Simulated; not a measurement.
# MgHSF at 2 levels of theory: results, times and hardware

MgHSF has 4 atoms, and is taken here as neutral and with spin multiplicity 1. A run at the r²SCAN-D4/def2-SVP level (55 basis functions) needed 1.1 s, on 2 threads of an AMD EPYC 7R43 (Zen 3). Every run below took under ten seconds.

Neighbour distances: Mg–F 1.73 Å, S–H 1.33 Å. No bond of normal length joins MgF and HS, which come within 2.54 Å. Single points, run with an electronic-structure code. Each run used 2 threads of an AMD EPYC 7R43 (Zen 3).

| Method | Basis | Energy (hartree) | HOMO–LUMO gap (eV) | Wall time | Notes |
| --- | --- | --- | --- | --- | --- |
| r²SCAN-D4 | def2-SVP (55 functions) | −698.30264 | 0.31 | 1.1 s | no search from other starts |
| HF | STO-3G (24 functions) | −688.67788 | – | 0.16 s |  |

No ratio is drawn from the two times, since the runs differ in settings.

The r²SCAN-D4/def2-SVP run was launched with `dft run input.yaml --threads 2 --pin off --max-ram 5220MiB --events-out events.jsonl --progress --plain --runs-dir runs`.

Times are wall-clock times, each measured once on a shared host, where other jobs can slow it. The times of the program are those of a development build of December 2026. Unless noted, its times include a search for a lower state from other starts. Results belong to these settings; their convergence is not shown here.
